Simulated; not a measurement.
What wPBEh and PBE0 cost for InN2H4Cl

InN2H4Cl has 8 atoms, and is taken here with a charge of −1 and with spin multiplicity 2. A run at the PBE0/def2-TZVPD level (212 basis functions) needed 13 s, on 2 threads of an Arm Neoverse V2. Every run below took under a minute.

Neighbour distances: In–Cl 2.36 Å, In–N 2.02 Å, N–H 1.02 Å. Single point, run with an electronic-structure code. Settings: def2-TZVPD (212 functions); unrestricted; no search from other starts; core potential. PBE0 took 13 s on 2 threads of an Arm Neoverse V2. Result: energy −762.11156 hartree.

Another geometry was used too. Neighbour distances: In–Cl 2.49 Å, In–N 1.87 to 2.17 Å, N–H 0.81 to 1.10 Å. The geometry need not be a minimum. Single point with forces, run with an electronic-structure code. Settings: STO-3G (50 functions); unrestricted. wPBEh took 3.1 s on 4 threads of an Arm Neoverse N1. Result: energy −6249.67360 hartree.

The PBE0/def2-TZVPD run was launched with:
    dft run input.yaml --threads 2 --pin off --max-ram 5220MiB --events-out events.jsonl --progress --plain --runs-dir runs

Times are wall-clock times, each measured once on a shared host, where other jobs can slow it. The times of the program are those of a development build of December 2026. Unless noted, its times include a search for a lower state from other starts. The results hold for the settings shown, and need not be converged.
